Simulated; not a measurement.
# How long does CCSD(T) take for C5H8N2Si?

C5H8N2Si (SMILES Nc1ccc([SiH3])nc1) has 16 atoms, and is taken here as neutral and with spin multiplicity 1. A run at the CCSD(T)/def2-SVP level (156 basis functions) took 3.5 min, on 2 threads of an AMD EPYC (Zen 3). Every run below took under five minutes.

Neighbour distances include: Si–C 1.89 Å, C–N 1.33 to 1.38 Å, C–C 1.40 to 1.42 Å, Si–H 1.50 to 1.51 Å. Single points, run with an electronic-structure code. Each one ran with 2 threads of an AMD EPYC (Zen 3).
- MP2 (def2-TZVPP, 371 functions; 12 frozen orbitals): 82 s; energy −593.25906 hartree, correlation energy −1.32306 hartree
- CCSD(T) (def2-SVP, 156 functions; 12 frozen orbitals): 3.5 min; energy −592.68184 hartree, correlation energy −1.18295 hartree

No cost ratio is given, since the runs differ in settings.

Another geometry was used too. Neighbour distances include: Si–C 1.89 Å, C–N 1.31 to 1.38 Å, C–C 1.38 to 1.40 Å, Si–H 1.46 to 1.47 Å. Single point, computed with an electronic-structure code. Settings: def2-SVP (156 functions); no search from other starts. r²SCAN-D4 took 9.9 s on 2 threads of an AMD EPYC (Zen 3). Result: energy −593.81990 hartree, HOMO–LUMO gap 4.06 eV.

The CCSD(T)/def2-SVP run was launched with `dft run input.yaml --threads 2 --pin off --max-ram 5220MiB --events-out events.jsonl --progress --plain --runs-dir runs`.

Each time is the wall time of a single run on a host shared with other jobs, which makes it rough. The times of the program are those of a development build of December 2026. Unless noted, its times include a search for a lower state from other starts. The results hold for the settings shown, and need not be converged.
